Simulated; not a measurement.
# CsInH4: results and run times by method

The system is a periodic cell of composition CsInH4. A run at the r²SCAN level (12 atoms, 6×6×4 k mesh) needed 12 min, on 1 thread of an Intel Xeon Platinum 8375C (Ice Lake).

Cell: 12 atoms, edges of 5.308, 5.346 and 10.401 Å, angles of 89.9°, 89.9° and 75.9°, 23.85 Å³ per atom. Single points with forces and stress, run with an electronic-structure code. Settings: no spin polarisation. Each one ran with 1 thread of an Intel Xeon Platinum 8375C (Ice Lake).
- PBE (plane waves to 420 eV with PAW; 4×4×2 mesh): 16 s; gap 4.54 eV, pressure 0.0 GPa, largest force 0.009 eV/Å
- r²SCAN (plane waves to 500 eV with PAW; 6×6×4 mesh; also bands on a path, DOS, populations and fields on a grid): 12 min; gap 5.07 eV, pressure −0.6 GPa, largest force 0.119 eV/Å

No ratio is drawn from the two times, since the runs differ in settings.

The r²SCAN run was launched with `dft run input.yaml --threads 1 --pin off --max-ram 2560MiB --backend cpu --events-out ev --progress --plain --runs-dir out`.

Each time is the wall time of a single run on a shared host, where other jobs can slow it. The times of the program are those of a development build of December 2026. Gaps are read on the k mesh, which can miss the band edges. Results belong to these settings; their convergence is not shown here.
